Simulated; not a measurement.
CH2ClTe: results and run times by method

CH2ClTe (SMILES Cl[CH-][TeH]) has 5 atoms, and is taken here with a charge of −1 and with spin multiplicity 1. A run at the CCSD(T)/def2-TZVPPD level (181 basis functions) finished in 88 s, on 2 threads of an Arm Neoverse V2.

Neighbour distances: C–Te 2.15 Å, C–Cl 1.88 Å, Te–H 1.67 Å, C–H 1.10 Å. Single points, computed with an electronic-structure code. Settings: def2-TZVPPD (181 functions); core potential. Each run used 2 threads of an Arm Neoverse V2.

Method     Energy (hartree)  Correlation energy (hartree)  HOMO–LUMO gap (eV)  Wall time  Notes
PBE-D4     −767.30336        –                             –                   2.5 s
r²SCAN-D4  −767.59267        –                             –                   4.8 s
B3LYP-D4   −767.65822        –                             –                   3.2 s
PBE0-D4    −767.35499        –                             3.53                3.3 s
ωB97M-V    −767.46703        –                             –                   12 s
CCSD(T)    −766.38847        −0.88195                      –                   88 s       10 frozen orbitals

On like hardware and at like settings, r²SCAN-D4 took about 1.9 times as long as PBE-D4, ωB97M-V about 4.7 times and CCSD(T) about 36 times.

The CCSD(T) run was launched with:
    dft run in.yaml --threads 2 --pin off --events-out ev --progress --plain --max-ram 4352MiB

Times are wall-clock times, each measured once on a shared host, where other jobs can slow it. The program was a development build of December 2026, and later builds may differ in speed. Unless noted, its times include a search for a lower state from other starts. Results belong to these settings; their convergence is not shown here.
